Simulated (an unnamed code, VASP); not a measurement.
# RbAgI2 at 4 levels of theory: results, times and hardware

The system is a crystal of composition RbAgI2. A run at the G₀W₀@LDA level (4 atoms, 2×2×2 k mesh) took 13 min in VASP, with 1 MPI rank on an Intel Xeon.

Cell: 4 atoms, space group R-3m, edges of 8.446 Å, angles of 32.1°, 37.81 Å³ per atom. Single points, computed with VASP 6.6.1. Settings: no spin polarisation.

| Method | Basis | k mesh | Gap (eV) | Pressure (GPa) | Largest force (eV/Å) | Wall time | Hardware | Notes |
| --- | --- | --- | --- | --- | --- | --- | --- | --- |
| PBE | PAW (Ag, I, Rb_sv), 500 eV | 4×4×4 | 2.19 | 0.4 | 0.048 | 2.8 min | 1 MPI rank, Intel Xeon | also forces, stress and fields on a grid |
| r²SCAN | PAW (Ag, I, Rb_sv), 550 eV | 4×4×4 | 2.75 | 0.0 | 0.007 | 9.3 min | 1 MPI rank, AMD EPYC (Zen 5) | also forces and stress |
| G₀W₀@LDA | PAW (Ag_GW, I_GW, Rb_sv_GW), 500 eV | 2×2×2 | 3.39 | – | – | 13 min | 1 MPI rank, Intel Xeon | 413 bands; screening to 100 eV; PRECFOCK = Fast |

No ratio to PBE is drawn for r²SCAN or G₀W₀@LDA, since the runs differ in hardware or settings. The 3.39 eV of G₀W₀@LDA is a quasiparticle gap; its starting point has 1.85 eV. The time of r²SCAN includes a first step with PBE, which took 2.5 min. Of the 13 min for G₀W₀@LDA, the GW step itself took 4.5 min.

The cell is the same as above. Single points with forces and stress, computed with the unnamed code. Settings: no spin polarisation.

| Method | Basis | k mesh | Gap (eV) | Pressure (GPa) | Largest force (eV/Å) | Notes |
| --- | --- | --- | --- | --- | --- | --- |
| PBE | PAW, 420 eV | 4×4×4 | 2.18 | 0.5 | 0.027 | also fields on a grid |
| r²SCAN | PAW, 500 eV | 6×6×6 | 2.77 | 0.0 | 0.001 | also bands on a path and fields on a grid |
| PBE0 | PAW, 420 eV | 4×4×4 | 4.01 | 0.2 | 0.011 | also bands on a path |

No ratio to PBE is drawn for r²SCAN or PBE0, since the runs differ in hardware and settings. The gap is 1.83 eV wider with PBE0 than with PBE.

Starting cell: 4 atoms, space group R-3m, edges of 8.440 Å, angles of 32.6°, 38.80 Å³ per atom. Relaxation of cell and atoms, run with the unnamed code. Further output: fields on a grid. Settings: plane waves to 500 eV with PAW; a 6×6×6 k mesh; no spin polarisation. r²SCAN result: relaxed volume 37.81 Å³/atom, gap 2.77 eV.

Each step of the G₀W₀@LDA run was launched with `mpirun -np 1 vasp_std > vasp.out`.

Times are wall-clock times, each measured once on a shared host, where other jobs can slow it. The unnamed code was a development build of December 2026. Gaps are read on the k mesh, which can miss the band edges. The 2×2×2 mesh is coarse, and a denser one would cost more. The results hold for the settings shown, and need not be converged.
